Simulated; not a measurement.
Timings for Sr31TaO32: PBEsol and HSE06

The system is a supercell of composition Sr31TaO32 with a charge of +3 per cell. A run at the HSE06 level (64 atoms, 1×1×1 shifted k mesh) took 15 s, on one NVIDIA GB200 GPU and 8 threads of an Arm Neoverse V2.

Cell: 64 atoms, edges of 10.245 Å, angles of 90°, 16.80 Å³ per atom. Single point with forces, populations and analysis of states, computed with an electronic-structure code. Settings: plane waves to 420 eV with PAW; a 1×1×1 shifted k mesh; no spin polarisation; symmetry off. HSE06 took 15 s on one NVIDIA GB200 GPU and 8 threads of an Arm Neoverse V2. Result: gap 5.27 eV, largest force 0.190 eV/Å.

Starting cell: 64 atoms, edges of 10.245 Å, angles of 90°, 16.80 Å³ per atom. Its atoms' positions may differ from those above. Relaxation of the atoms, computed with an electronic-structure code. Further output: populations. Settings: plane waves to 420 eV with PAW; a 1×1×1 shifted k mesh; no spin polarisation; symmetry off. PBEsol took 5.8 s on one NVIDIA GB200 GPU and 8 threads of an Arm Neoverse V2. Result: gap 3.71 eV.

The HSE06 run was launched with:
    dft run in.yaml --threads 8 --pin off --max-ram 118750MiB --runs-dir r --events-out ev --progress --plain --backend cuda --devices 0, --max-vram 170GiB

Times are wall-clock times, each measured once on a host shared with other jobs, which makes it rough. Other jobs may have used the GPU too. The times of the program are those of a development build of December 2026. Gaps lie between the cell's highest filled and lowest empty level on the k mesh. The results hold for the settings shown, and need not be converged.
